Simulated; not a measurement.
# The cost of calculations on C8H19In

C8H19In has 28 atoms, and is taken here with a charge of +1 and with spin multiplicity 2. A run at the PBE0-D4/def2-TZVP level (412 basis functions) needed 2.2 min, on 4 threads of an Arm Neoverse V2.

Neighbour distances: In–C 2.20 to 2.21 Å, C–C 1.53 Å, C–H 1.10 to 1.11 Å. Single points, run with an electronic-structure code. Settings: def2-TZVP (412 functions); unrestricted; no search from other starts; core potential. Each one ran with 4 threads of an Arm Neoverse V2.

| Method | Energy (hartree) | Wall time | Notes |
| --- | --- | --- | --- |
| LDA | −502.87527 | 13 s | started from an earlier run |
| PBE-D4 | −505.79243 | 36 s | started from an earlier run |
| PBE0-D4 | −505.84318 | 2.2 min |  |

No ratio to PBE-D4 is drawn for PBE0-D4, since the runs differ in settings.

The PBE0-D4 run was launched with `dft run in.yaml --threads 4 --pin off --events-out ev --progress --plain --max-ram 6963MiB`.

Times are wall-clock times, each measured once on a host shared with other jobs, which makes it rough. The times of the program are those of a development build of December 2026. Results belong to these settings; their convergence is not shown here.
